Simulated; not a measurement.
# What PBE and PBE0 cost for C4HIrO4

C4HIrO4 has 10 atoms, and is taken here with a charge of +1 and with spin multiplicity 2. A run at the PBE0-D4/def2-TZVP level (294 basis functions) needed 56 s, on 4 threads of an Intel Xeon Platinum 8259CL (Cascade Lake). Every run below took under five minutes.

Neighbour distances: Ir–C 1.95 to 1.98 Å, C–O 1.15 to 1.16 Å, Ir–H 1.64 Å. Single points, computed with an electronic-structure code. Settings: def2-TZVP (294 functions); unrestricted; no search from other starts; core potential. Hardware for each run: 4 threads of an Intel Xeon Platinum 8259CL (Cascade Lake).

| Method | Energy (hartree) | Wall time | Notes |
| --- | --- | --- | --- |
| PBE-D4 | −557.83901 | 22 s | started from an earlier run |
| r²SCAN-D4 | −558.08046 | 99 s | started from an earlier run |
| PBE0-D4 | −557.73640 | 56 s |  |

No ratio to PBE-D4 is drawn for r²SCAN-D4 or PBE0-D4, because of different settings or a start from an earlier run.

The PBE0-D4 run was launched with `dft run in.yaml --threads 4 --pin off --events-out ev --progress --plain --max-ram 8704MiB`.

Times are wall-clock times, each measured once on a host shared with other jobs, which makes it rough. The program was a development build of December 2026, and later builds may differ in speed. Results belong to these settings; their convergence is not shown here.
